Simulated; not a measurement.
# The cost of calculations on CH6AlBOS

CH6AlBOS (SMILES C[S][AlH][BH]O) has 11 atoms, and is taken here as neutral and with spin multiplicity 1. A run at the CCSD(T)/def2-TZVPP level (261 basis functions) finished in 2.4 min, on 4 threads of an Arm Neoverse V1. Every run below took under five minutes.

Neighbour distances include: Al–S 2.18 Å, C–S 1.82 Å, Al–B 2.15 Å, B–O 1.36 Å. Single points, run with an electronic-structure code. Each one ran with 4 threads of an Arm Neoverse V1.

| Method | Basis | Energy (hartree) | Correlation energy (hartree) | HOMO–LUMO gap (eV) | Dipole (D) | Wall time | Notes |
| --- | --- | --- | --- | --- | --- | --- | --- |
| LDA | def2-TZVPP (261 functions) | −778.89805 | – | 3.06 | – | 1.4 s |  |
| BLYP-D4 | def2-TZVPP (261 functions) | −782.51205 | – | 3.18 | – | 2.4 s |  |
| B97M-V | def2-TZVPP (261 functions) | −782.37525 | – | 3.56 | – | 10 s |  |
| r²SCAN-D4 | def2-TZVPP (261 functions) | −782.41060 | – | 3.62 | 3.62 | 4.9 s | also forces |
| HSE06-D4 | def2-TZVPP (261 functions) | −782.10898 | – | 4.34 | – | 3.5 s |  |
| PBE0-D4 | def2-TZVPP (261 functions) | −782.13070 | – | 5.11 | – | 3.2 s |  |
| r²SCAN0-D4 | def2-TZVPP (261 functions) | −782.38685 | – | 5.39 | – | 5.5 s |  |
| B2PLYP | def2-TZVPP (261 functions) | −782.18681 | – | – | – | 6.5 s | 13 frozen orbitals |
| MP2 | def2-QZVPP (491 functions) | −781.34670 | −0.82500 | – | – | 24 s | 13 frozen orbitals |
| RPA@PBE | def2-TZVPP (261 functions) | −781.74207 | −1.30516 | – | – | 6.0 s | 13 frozen orbitals |
| CCSD(T) | def2-TZVPP (261 functions) | −781.34864 | −0.85180 | – | – | 2.4 min | 13 frozen orbitals |

On like hardware and at like settings, B2PLYP/def2-TZVPP took about 4.8 times as long as LDA/def2-TZVPP, RPA@PBE/def2-TZVPP about 4.5 times and CCSD(T)/def2-TZVPP about 110 times. No ratio to LDA/def2-TZVPP is drawn for r²SCAN-D4/def2-TZVPP or MP2/def2-QZVPP, since the runs differ in settings.

The CCSD(T)/def2-TZVPP run was launched with `dft run in.yaml --threads 4 --pin off --events-out ev --progress --plain --max-ram 10444MiB`.

Each time is the wall time of a single run on a shared host, where other jobs can slow it. The times of the program are those of a development build of December 2026. Unless noted, its times include a search for a lower state from other starts. The results hold for the settings shown, and need not be converged.
